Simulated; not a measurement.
What PBE and r²SCAN cost for NaCd

The system is a crystal of composition NaCd. A relaxation of cell and atoms at the r²SCAN level (4 atoms, 18×18×6 k mesh) finished in 5.1 min, on 1 thread of an Arm Neoverse N1. Every run below took under ten minutes.

Starting cell: 4 atoms, space group P6_3/mmc, edges of 3.324, 3.324 and 10.767 Å, angles of 90°, 90° and 120°, 25.76 Å³ per atom. Relaxation of cell and atoms, computed with an electronic-structure code. Further output: fields on a grid. Settings: plane waves to 500 eV with PAW; an 18×18×6 k mesh; no spin polarisation. r²SCAN took 5.1 min on 1 thread of an Arm Neoverse N1. Result: relaxed volume 25.75 Å³/atom, no gap.

Starting cell: 4 atoms, space group P6_3mc, edges of 4.135, 4.135 and 6.622 Å, angles of 90°, 90° and 120°, 24.51 Å³ per atom. Relaxation of cell and atoms, computed with an electronic-structure code. Settings: plane waves to 420 eV with PAW; a 6×6×4 k mesh; no spin polarisation. PBE took 52 s on 1 thread of an Intel Xeon 6975P-C (Granite Rapids). Result: relaxed volume 39.88 Å³/atom, no gap.

The r²SCAN run was launched with:
    dft run input.yaml --threads 1 --pin off --max-ram 2560MiB --backend cpu --events-out ev --progress --plain --runs-dir out

Each time is the wall time of a single run on a host shared with other jobs, which makes it rough. The program was a development build of December 2026, and later builds may differ in speed. Results belong to these settings; their convergence is not shown here.
